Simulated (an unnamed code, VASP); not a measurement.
# How long does r²SCAN take for LaBi2As3?

The system is a crystal of composition LaBi2As3. A relaxation of cell and atoms at the r²SCAN+rVV10 level (6 atoms, 6×6×2 k mesh) needed 46 min in VASP, with 1 MPI rank on an Intel Xeon.

Starting cell: 6 atoms, space group P-3m1, edges of 4.256, 4.256 and 10.377 Å, angles of 90°, 90° and 120°, 27.13 Å³ per atom. Relaxation of cell and atoms, computed with VASP 6.6.1. Settings: plane waves to 550 eV with PAW (As, Bi_d, La); a 6×6×2 k mesh; no spin polarisation. r²SCAN+rVV10 took 46 min with 1 MPI rank on an Intel Xeon. Result: relaxed volume 27.67 Å³/atom, gap 0.49 eV.

The time of r²SCAN+rVV10 includes a first relaxation with PBE, which took 4.5 min.

Starting cell: 6 atoms, space group P1, edges of 4.259, 4.235 and 10.308 Å, angles of 88.4°, 89.9° and 120.3°, 26.74 Å³ per atom. Relaxation of cell and atoms, run with the unnamed code. Settings: plane waves to 420 eV with PAW; a 6×6×2 k mesh; no spin polarisation; PBEsol. Result: relaxed volume 27.35 Å³/atom, gap 0.40 eV.

Each step of the r²SCAN+rVV10 run was launched with `mpirun -np 1 vasp_std > vasp.out`.

Each time is the wall time of a single run on a shared host, where other jobs can slow it. The unnamed code was a development build of December 2026. Gaps are read on the k mesh, which can miss the band edges. Results belong to these settings; their convergence is not shown here.
